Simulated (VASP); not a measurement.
# The cost of calculations on AlN

The system is a periodic cell of composition AlN. A run at the r²SCAN level (32 atoms, 3×3×2 k mesh) finished in 37 min in VASP, with 1 MPI rank on a virtual AMD Turin.

Cell: 32 atoms, space group P1, edges of 6.213, 6.213 and 9.957 Å, angles of 90°, 90° and 120°, 10.40 Å³ per atom. Single point with forces, stress and fields on a grid, run with VASP 6.6.1. Settings: plane waves to 520 eV with PAW (Al, N); a 3×3×2 k mesh; no spin polarisation. r²SCAN took 37 min with 1 MPI rank on a virtual AMD Turin. Result: gap 4.85 eV, pressure −0.1 GPa, largest force 1.394 eV/Å.

The forces show that the atoms are well away from equilibrium. The time of r²SCAN includes a first step with PBE, which took 9.0 min. A busy host probably lengthened the run of r²SCAN.

Cell: 32 atoms, space group P1, edges of 6.213, 6.213 and 9.957 Å, angles of 90°, 90° and 120°, 10.40 Å³ per atom. Its atoms' positions may differ from those above. Single point with forces and stress, run with VASP 6.6.1. Settings: plane waves to 520 eV with PAW (Al, N); a 3×3×2 k mesh; no spin polarisation. PBE took 5.8 min with 1 MPI rank on an Intel Xeon 6975P-C (Granite Rapids). Result: gap 4.10 eV, pressure 4.5 GPa, largest force 1.590 eV/Å.

The forces show that the atoms are well away from equilibrium. A busy host probably lengthened the run of PBE.

Each step of the r²SCAN run was launched with `mpirun -np 1 vasp_std > vasp.out`.

Times are wall-clock times, each measured once on a host shared with other jobs, which makes it rough. Gaps are read on the k mesh, which can miss the band edges. The results hold for the settings shown, and need not be converged.
